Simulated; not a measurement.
# BSiH2O3Br: results and run times by method

BSiH2O3Br has 8 atoms, and is taken here as neutral and with spin multiplicity 1. A run at the CCSD(T)/def2-SVP level (116 basis functions) finished in 19 s, on 2 threads of an Intel Xeon Platinum 8259CL (Cascade Lake). Every run below took under a minute.

Neighbour distances include: B–Br 1.91 Å, Si–O 1.63 to 1.71 Å, B–Si 2.11 Å, B–O 1.39 Å. Single points, computed with an electronic-structure code. Hardware for each run: 2 threads of an Intel Xeon Platinum 8259CL (Cascade Lake).
- MP2 (def2-TZVPP, 242 functions; 18 frozen orbitals): 10 s; energy −3113.35465 hartree, correlation energy −1.17911 hartree
- CCSD(T) (def2-SVP, 116 functions; 18 frozen orbitals): 19 s; energy −3112.41646 hartree, correlation energy −0.98685 hartree

No ratio is drawn from the two times, since the runs differ in settings.

Another geometry was used too. Neighbour distances include: B–Br 1.83 Å, Si–O 1.60 to 1.69 Å, B–Si 2.11 Å, B–O 1.37 to 1.38 Å. Single point, run with an electronic-structure code. Settings: def2-SVP (116 functions); no search from other starts. r²SCAN-D4 took 2.2 s on 2 threads of an Intel Xeon Platinum 8259CL (Cascade Lake). Result: energy −3114.85439 hartree, HOMO–LUMO gap 7.43 eV.

The CCSD(T)/def2-SVP run was launched with `dft run input.yaml --threads 2 --pin off --max-ram 4350MiB --events-out events.jsonl --progress --plain --runs-dir runs`.

Each time is the wall time of a single run on a shared host, where other jobs can slow it. The program was a development build of December 2026, and later builds may differ in speed. Unless noted, its times include a search for a lower state from other starts. The results hold for the settings shown, and need not be converged.
